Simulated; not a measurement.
# What HF and r²SCAN cost for CH2MgOSn

CH2MgOSn has 6 atoms, and is taken here as neutral and with spin multiplicity 1. A run at the r²SCAN-D4/def2-SVP level (82 basis functions) finished in 1.6 s, on 2 threads of an Arm Neoverse V2. Every run below took under ten seconds.

Neighbour distances include: Mg–Sn 2.57 Å, Sn–C 2.03 Å, Mg–O 2.08 Å, Mg–C 2.59 Å. Single points, run with an electronic-structure code. Hardware for each run: 2 threads of an Arm Neoverse V2.

| Method | Basis | Energy (hartree) | Wall time | Notes |
| --- | --- | --- | --- | --- |
| r²SCAN-D4 | def2-SVP (82 functions) | −528.68146 | 1.6 s | no search from other starts; core potential |
| HF | STO-3G (48 functions) | −6272.68219 | 0.36 s |  |

No cost ratio is given, since the runs differ in settings.

The r²SCAN-D4/def2-SVP run was launched with `dft run input.yaml --threads 2 --pin off --max-ram 4350MiB --events-out events.jsonl --progress --plain --runs-dir runs`.

Times are wall-clock times, each measured once on a shared host, where other jobs can slow it. The program was a development build of December 2026, and later builds may differ in speed. Unless noted, its times include a search for a lower state from other starts. The results hold for the settings shown, and need not be converged.
